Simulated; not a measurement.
# What PBE and r²SCAN cost for LiNb2P2O10

The system is a crystal of composition LiNb2P2O10. A run at the r²SCAN level (15 atoms, 5×5×8 k mesh) took 3.2 min, on 1 thread of an Arm Neoverse V1. Every run below took under five minutes.

Cell: 15 atoms, space group C2/m, edges of 6.649, 6.649 and 4.148 Å, angles of 91.5°, 91.5° and 88.1°, 12.21 Å³ per atom. Single points with forces, stress, populations and field gradients, run with an electronic-structure code. Settings: a 5×5×8 k mesh; no spin polarisation. Hardware for each run: 1 thread of an Arm Neoverse V1.

| Method | Basis | Gap (eV) | Pressure (GPa) | Largest force (eV/Å) | Wall time | Notes |
| --- | --- | --- | --- | --- | --- | --- |
| PBE | PAW, 420 eV | none | −1.9 | 0.510 | 94 s |  |
| r²SCAN | PAW, 500 eV | none | −7.1 | 0.725 | 3.2 min | also fields on a grid |

No ratio is drawn from the two times, since the runs differ in settings. The forces show that the atoms are well away from equilibrium.

The r²SCAN run was launched with `dft run input.yaml --threads 1 --pin off --max-ram 3072MiB --backend cpu --events-out ev --progress --plain --runs-dir out`.

Each time is the wall time of a single run on a host shared with other jobs, which makes it rough. The program was a development build of December 2026, and later builds may differ in speed. Results belong to these settings; their convergence is not shown here.
